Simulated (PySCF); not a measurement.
# Timings for C7H4FO: BLYP, PBE0 and more

C7H4FO (SMILES [O+]#Cc1ccc(F)cc1) has 13 atoms, and is taken here with a charge of +1 and with spin multiplicity 1. An NMR calculation at the PBE0/pcSseg-1 level (173 basis functions) took 22 s in PySCF, on 1 thread of an Arm Neoverse V1. Every run below took under a minute.

Neighbour distances: C–F 1.31 Å, C–O 1.12 Å, C–C 1.36 to 1.42 Å, C–H 1.08 Å. NMR calculations with field gradients, computed with PySCF 2.14.0 (with in-house routines). Settings: density fitting. Each one ran with 1 thread of an Arm Neoverse V1.
- BLYP (pcSseg-1, 173 functions; also a triplet excitation): 36 s; mean C shielding 35.0 ppm, mean H shielding 23.40 ppm, HOMO–LUMO gap 3.48 eV
- OLYP (def2-SVP, 146 functions; continuum solvent, methanol; also a triplet excitation): 16 s; mean C shielding 60.5 ppm, mean H shielding 23.46 ppm, HOMO–LUMO gap 3.58 eV
- PBE0 (pcSseg-1, 173 functions): 22 s; mean C shielding 42.5 ppm, mean H shielding 22.99 ppm, HOMO–LUMO gap 5.31 eV

No ratio to BLYP/pcSseg-1 is drawn for PBE0/pcSseg-1, since the runs differ in settings.

Each time is the wall time of a single run on a shared host, where other jobs can slow it. The results hold for the settings shown, and need not be converged.
